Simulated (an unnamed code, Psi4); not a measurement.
# C2HClF4 at 3 levels of theory: results, times and hardware

C2HClF4 has 8 atoms, and is taken here with a charge of +1 and with spin multiplicity 2. A run at the B3LYP/6-31G* level (111 basis functions) needed 23 s in the unnamed code, on 1 thread of an Intel Xeon Platinum 8488C (Sapphire Rapids).

Neighbour distances: C–Cl 1.75 Å, C–F 1.32 to 1.35 Å, C–C 1.53 Å, C–H 1.09 Å. Single points, run with the unnamed code. Settings: unrestricted. Each one ran with 1 thread of an Intel Xeon Platinum 8488C (Sapphire Rapids).

| Method | Basis | Energy (hartree) | Wall time |
| --- | --- | --- | --- |
| HF | 3-21G (69 functions) | −928.34897 | 4.8 s |
| B3LYP | 6-31G* (111 functions) | −935.92795 | 23 s |

No cost ratio is given, since the runs differ in settings.

Another geometry was used too. Neighbour distances: C–Cl 1.80 Å, C–F 1.35 to 1.37 Å, C–C 1.54 Å, C–H 1.10 Å. Single point, run with Psi4 1.11. Settings: cc-pVDZ (107 functions); unrestricted; density fitting. TPSS-D3(BJ) result: energy −936.05620 hartree.

The B3LYP/6-31G* run was launched with `dft run run.yaml --threads 1 --pin off --max-ram 3480MiB --events-out events.jsonl --progress --plain --runs-dir runs`.

Times are wall-clock times, each measured once on a host shared with other jobs, which makes it rough. The times of the unnamed code are those of a development build of December 2026. Unless noted, its times include a search for a lower state from other starts. The results hold for the settings shown, and need not be converged.
